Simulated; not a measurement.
# The cost of calculations on Au5H8

Au5H8 has 13 atoms, and is taken here with a charge of −1 and with spin multiplicity 1. A run at the RPA@PBE/def2-TZVPD level (287 basis functions) needed 25 s, on 4 threads of an Arm Neoverse V2, building on an earlier run.

Neighbour distances: Au–Au 2.77 to 2.90 Å, Au–H 1.59 to 1.80 Å. Single points, run with an electronic-structure code. Settings: def2-TZVPD (287 functions); no search from other starts; core potential; started from an earlier run. Each one ran with 4 threads of an Arm Neoverse V2.

| Method | Energy (hartree) | Correlation energy (hartree) | HOMO–LUMO gap (eV) | Wall time | Notes |
| --- | --- | --- | --- | --- | --- |
| BLYP-D4 | −683.57552 | – | 1.91 | 8.0 s |  |
| PBE-D4 | −683.87574 | – | 1.93 | 8.0 s | also forces |
| r²SCAN-D4 | −683.97149 | – | 2.15 | 14 s |  |
| PBE0-D4 | −683.62322 | – | 3.45 | 13 s |  |
| r²SCANh-D4 | −683.83741 | – | 2.74 | 21 s |  |
| ωB97X-V | −683.44868 | – | 7.12 | 33 s |  |
| MP2 | −681.09004 | −2.50372 | – | 16 s | no frozen orbitals |
| RPA@PBE | −681.66282 | −3.20625 | – | 25 s | no frozen orbitals |

No ratio to PBE-D4 is drawn for the higher levels, since the runs differ in settings.

The RPA@PBE run was launched with `dft run in.yaml --threads 4 --pin off --events-out ev --progress --plain --max-ram 4787MiB`.

Times are wall-clock times, each measured once on a host shared with other jobs, which makes it rough. The program was a development build of December 2026, and later builds may differ in speed. Results belong to these settings; their convergence is not shown here.
